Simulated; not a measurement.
# The cost of calculations on C5H7F2GaO2

C5H7F2GaO2 (SMILES CC1=CC(C)=[O+][Ga-]([F])([F])[O]1) has 17 atoms, and is taken here as neutral and with spin multiplicity 1. A run at the CCSD(T)/def2-TZVPP level (425 basis functions) needed 43 s, on one NVIDIA H100 GPU and 4 threads of an AMD EPYC 7R13 (Zen 3). Every run below took under a minute.

Neighbour distances include: Ga–F 1.75 Å, Ga–O 1.88 Å, C–O 1.28 Å, C–C 1.40 to 1.49 Å. Single points, computed with an electronic-structure code. Hardware for each run: one NVIDIA H100 GPU and 4 threads of an AMD EPYC 7R13 (Zen 3).

| Method | Basis | Energy (hartree) | Correlation energy (hartree) | HOMO–LUMO gap (eV) | Dipole (D) | Wall time | Notes |
| --- | --- | --- | --- | --- | --- | --- | --- |
| LDA | def2-TZVPP (425 functions) | −2462.98070 | – | 3.53 | – | 3.1 s |  |
| revPBE-D4 | def2-TZVPP (425 functions) | −2469.85793 | – | 3.56 | – | 3.3 s |  |
| B97M-V | def2-TZVPP (425 functions) | −2469.65838 | – | 4.03 | – | 3.9 s |  |
| r²SCAN-D4 | def2-TZVPP (425 functions) | −2469.86535 | – | 3.92 | 6.99 | 3.7 s | also forces |
| HSE06-D4 | def2-TZVPP (425 functions) | −2469.28057 | – | 4.76 | – | 4.2 s |  |
| PBE0-D4 | def2-TZVPP (425 functions) | −2469.30753 | – | 5.53 | – | 2.7 s |  |
| r²SCAN0-D4 | def2-TZVPP (425 functions) | −2469.76619 | – | 5.79 | – | 3.9 s |  |
| B2PLYP | def2-TZVPP (425 functions) | −2469.39808 | – | – | – | 5.5 s | 18 frozen orbitals |
| MP2 | def2-QZVPP (812 functions) | −2468.11306 | −2.36929 | – | – | 9.0 s | 18 frozen orbitals |
| RPA@PBE | def2-TZVPP (425 functions) | −2468.60669 | −3.07161 | – | – | 3.1 s | 18 frozen orbitals |
| CCSD(T) | def2-TZVPP (425 functions) | −2467.76984 | −2.09151 | – | – | 43 s | 18 frozen orbitals |

No ratio to LDA/def2-TZVPP is drawn for the higher levels, because of different settings or a GPU on a shared host.

The CCSD(T)/def2-TZVPP run was launched with `dft run in.yaml --threads 4 --pin off --events-out ev --progress --plain --max-ram 46080MiB --backend cuda --devices 0, --max-vram 37GiB`.

Each time is the wall time of a single run on a host shared with other jobs, which makes it rough. Other jobs may have used the GPU too. The program was a development build of December 2026, and later builds may differ in speed. Unless noted, its times include a search for a lower state from other starts. The results hold for the settings shown, and need not be converged.
